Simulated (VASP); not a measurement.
# Timings for Mo7MnS16: PBE and r²SCAN

The system is a supercell of composition Mo7MnS16 with a charge of −1 per cell. A run at the r²SCAN level (24 atoms, 4×4×2 k mesh) needed 7.9 min in VASP, on one NVIDIA H100 GPU and 1 MPI rank on an Intel Xeon Platinum 8481C (Sapphire Rapids). Every run below took under ten minutes.

Cell: 24 atoms, edges of 6.338, 6.338 and 12.324 Å, angles of 90°, 90° and 120°, 17.86 Å³ per atom. Single points with forces, stress and populations, run with VASP 6.6.1. Settings: plane waves to 520 eV with PAW (Mn_pv, Mo_sv, S); a 4×4×2 k mesh; spin-polarised. Each one ran with one NVIDIA H100 GPU and 1 MPI rank on an Intel Xeon Platinum 8481C (Sapphire Rapids).

| Method | Gap (eV) | Largest force (eV/Å) | Net moment (μB) | Wall time | Notes |
| --- | --- | --- | --- | --- | --- |
| PBE | – | 0.019 | 2.00 | 2.4 min |  |
| r²SCAN | none | 0.282 | 2.00 | 7.9 min | also field gradients |

No ratio is drawn from the two times, since the runs differ in settings. The time of r²SCAN includes a first step with PBE, which took 2.3 min.

Each step of the r²SCAN run was launched with `mpirun -np 1 vasp_std > vasp.out`.

Each time is the wall time of a single run on a host shared with other jobs, which makes it rough. Results belong to these settings; their convergence is not shown here.
